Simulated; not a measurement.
# LiTiVO5 at 2 levels of theory: results, times and hardware

The system is a crystal of composition LiTiVO5. A run at the r²SCAN level (16 atoms, 3×3×5 k mesh) finished in 36 s, on 1 thread of an Arm Neoverse V2. Every run below took under a minute.

Cell: 16 atoms, space group Cmme, edges of 6.665, 6.665 and 4.601 Å, angles of 90°, 90° and 91.7°, 12.77 Å³ per atom. Single points with forces, stress, populations and field gradients, computed with an electronic-structure code. Settings: a 3×3×5 k mesh; no spin polarisation. Hardware for each run: 1 thread of an Arm Neoverse V2.
- PBE (plane waves to 420 eV with PAW): 19 s; gap 1.51 eV, pressure −2.7 GPa, largest force 1.148 eV/Å
- r²SCAN (plane waves to 500 eV with PAW): 36 s; gap 1.80 eV, pressure −6.7 GPa, largest force 1.658 eV/Å

No ratio is drawn from the two times, since the runs differ in settings. The forces show that the atoms are well away from equilibrium.

The r²SCAN run was launched with `dft run input.yaml --threads 1 --pin off --max-ram 2560MiB --backend cpu --events-out ev --progress --plain --runs-dir out`.

Each time is the wall time of a single run on a host shared with other jobs, which makes it rough. The program was a development build of December 2026, and later builds may differ in speed. Gaps are read on the k mesh, which can miss the band edges. Results belong to these settings; their convergence is not shown here.
